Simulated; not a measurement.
# What PBE and CCSD(T) cost for Na3Cl2

Na3Cl2 has 5 atoms, and is taken here as neutral and with spin multiplicity 2. A run at the CCSD(T)/def2-SVP level (81 basis functions) finished in 6.5 s, on 4 threads of an Arm Neoverse V2, building on an earlier run.

Neighbour distances: Na–Cl 2.50 to 2.51 Å, Na–Na 3.55 to 3.89 Å. Single points, run with an electronic-structure code. Settings: unrestricted; no search from other starts; started from an earlier run. Hardware for each run: 4 threads of an Arm Neoverse V2.

| Method | Basis | Energy (hartree) | Correlation energy (hartree) | Dipole (D) | Wall time | Notes |
| --- | --- | --- | --- | --- | --- | --- |
| PBE-D4 | def2-TZVP (170 functions) | −1406.79255 | – | 2.03 | 2.7 s | also forces |
| r²SCAN-D4 | def2-TZVP (170 functions) | −1407.37082 | – | – | 6.5 s |  |
| B3LYP-D4 | def2-TZVP (170 functions) | −1407.59658 | – | – | 3.7 s |  |
| PBE0-D4 | def2-TZVP (170 functions) | −1406.91365 | – | – | 3.7 s |  |
| ωB97M-V | def2-TZVP (170 functions) | −1407.41857 | – | – | 12 s |  |
| MP2 | def2-TZVP (170 functions) | −1405.70846 | −0.89016 | – | 1.9 s | 13 frozen orbitals |
| CCSD(T) | def2-SVP (81 functions) | −1404.65538 | −0.31511 | – | 6.5 s | 13 frozen orbitals |

No ratio to PBE-D4/def2-TZVP is drawn for the higher levels, since the runs differ in settings.

The CCSD(T)/def2-SVP run was launched with `dft run in.yaml --threads 4 --pin off --events-out ev --progress --plain --max-ram 4787MiB`.

Each time is the wall time of a single run on a host shared with other jobs, which makes it rough. The times of the program are those of a development build of December 2026. Results belong to these settings; their convergence is not shown here.
